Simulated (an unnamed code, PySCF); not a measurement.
# The cost of calculations on CH10N2OSi2

CH10N2OSi2 (SMILES CN[SiH2]N[SiH2]O) has 16 atoms, and is taken here as neutral and with spin multiplicity 1. A run at the CCSD(T)/def2-SVP level (142 basis functions) took 28 s in the unnamed code, on 4 threads of an Arm Neoverse V1.

Neighbour distances include: Si–O 1.67 Å, Si–N 1.74 to 1.78 Å, C–N 1.46 Å, Si–H 1.50 to 1.51 Å. Single points, run with the unnamed code. Each run used 4 threads of an Arm Neoverse V1.
- MP2 (def2-TZVPP, 348 functions; 14 frozen orbitals): 12 s; energy −806.66221 hartree, correlation energy −1.09828 hartree
- CCSD(T) (def2-SVP, 142 functions; 14 frozen orbitals): 28 s; energy −806.04220 hartree, correlation energy −0.96486 hartree

No ratio is drawn from the two times, since the runs differ in settings.

Another geometry was used too. Neighbour distances include: Si–O 1.63 Å, Si–N 1.72 to 1.73 Å, C–N 1.44 Å, Si–H 1.46 to 1.47 Å. NMR calculation with field gradients, computed with PySCF 2.14.0 (with in-house routines). Settings: pcSseg-1 (166 functions); density fitting; PBE0. Result: mean C shielding 156.7 ppm, mean H shielding 28.74 ppm, HOMO–LUMO gap 7.40 eV.

Another geometry was used too. Neighbour distances include: Si–O 1.62 Å, Si–N 1.72 to 1.73 Å, C–N 1.44 Å, Si–H 1.46 to 1.47 Å. Single point, computed with the unnamed code. Settings: def2-SVP (142 functions); no search from other starts. r²SCAN-D4 took 2.2 s on 4 threads of an Arm Neoverse V1. Result: energy −807.40151 hartree.

The CCSD(T)/def2-SVP run was launched with `dft run input.yaml --threads 4 --pin off --max-ram 7830MiB --events-out events.jsonl --progress --plain --runs-dir runs`.

Each time is the wall time of a single run on a host shared with other jobs, which makes it rough. The unnamed code was a development build of December 2026, and later builds may differ in speed. Unless noted, its times include a search for a lower state from other starts. The results hold for the settings shown, and need not be converged.
